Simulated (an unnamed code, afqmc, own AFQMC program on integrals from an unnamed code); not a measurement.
# GaAlCl at 14 levels of theory: results, times and hardware

GaAlCl has 3 atoms, and is taken here as neutral and with spin multiplicity 4, which need not be its ground state. A run at the CCSD(T)/def2-QZVPP level (229 basis functions) needed 8.5 s in the unnamed code, on one NVIDIA H100 GPU and 1 thread of an AMD EPYC 7R13 (Zen 3).

Neighbour distances: Ga–Al 2.32 Å, Al–Cl 2.09 Å. Single points, computed with the unnamed code. Settings: unrestricted.

| Method | Basis | Energy (hartree) | Correlation energy (hartree) | Wall time | Hardware | Notes |
| --- | --- | --- | --- | --- | --- | --- |
| PBE | cc-pVDZ (63 functions) | −2626.82399 | – | 2.0 s | 1 thread, Arm Neoverse V2 |  |
| revPBE | cc-pVDZ (63 functions) | −2627.16476 | – | 2.0 s | 1 thread, Arm Neoverse V2 |  |
| B97M-V | cc-pVDZ (63 functions) | −2626.88441 | – | 8.0 s | 1 thread, Arm Neoverse V2 |  |
| r²SCAN | cc-pVDZ (63 functions) | −2627.37418 | – | 5.5 s | 1 thread, Arm Neoverse V2 |  |
| HF | cc-pVDZ (63 functions) | −2624.65272 | – | 1.7 s | 1 thread, Arm Neoverse V2 |  |
| B3LYP | cc-pVDZ (63 functions) | −2627.51511 | – | 3.0 s | 1 thread, Arm Neoverse V2 |  |
| PBE0 | cc-pVDZ (63 functions) | −2626.92356 | – | 3.1 s | 1 thread, Arm Neoverse V2 |  |
| ωB97M-V | cc-pVDZ (63 functions) | −2627.29034 | – | 14 s | 1 thread, Arm Neoverse V2 |  |
| B2PLYP | cc-pVDZ (63 functions) | −2626.75241 | – | 3.8 s | 1 thread, Arm Neoverse V2 | 24 frozen orbitals |
| MP2 | cc-pVDZ (63 functions) | −2624.87882 | −0.22610 | 5.5 s | 1 thread, Arm Neoverse V2 | 19 frozen orbitals; also forces |
| RPA@PBE | cc-pVDZ (63 functions) | −2624.99500 | −0.37770 | 3.7 s | 1 thread, Arm Neoverse V2 | 24 frozen orbitals |
| CCSD(T) | cc-pVDZ (63 functions) | −2624.89607 | −0.24335 | 5.5 s | 1 thread, Arm Neoverse V2 | 24 frozen orbitals |
| CCSD(T) | def2-QZVPP (229 functions) | −2625.11015 | −0.35029 | 8.5 s | 1 × NVIDIA H100 + 1 thread, AMD EPYC 7R13 (Zen 3) | 24 frozen orbitals |
| CCSDT(Q) | cc-pVDZ (63 functions) | −2624.89807 | −0.24534 | 32 s | 1 thread, Arm Neoverse V2 | 24 frozen orbitals |

No ratio to PBE/cc-pVDZ is drawn for the higher levels, because of different hardware or settings or searches for a lower state. CCSDT(Q)/cc-pVDZ lies 2.00 millihartree below CCSD(T)/cc-pVDZ.

The geometry is the same as above. Single point, computed with afqmc (an in-house AFQMC program). Settings: cc-pVDZ (63 functions); unrestricted; 13 correlated electrons; integrals made beforehand. AFQMC/HF (phaseless, with the HF trial state; statistical error 1.84 millihartree) result: energy −2624.89702 hartree.

The CCSD(T)/def2-QZVPP run was launched with `dft run in.yaml --threads 1 --pin off --events-out ev --progress --plain --max-ram 24576MiB --backend cuda --devices 0, --max-vram 18GiB`.

Times are wall-clock times, each measured once on a shared host, where other jobs can slow it. Other jobs may have used the GPU too. The times of the unnamed code are those of a development build of December 2026. Unless noted, its times include a search for a lower state from other starts. Results belong to these settings; their convergence is not shown here.
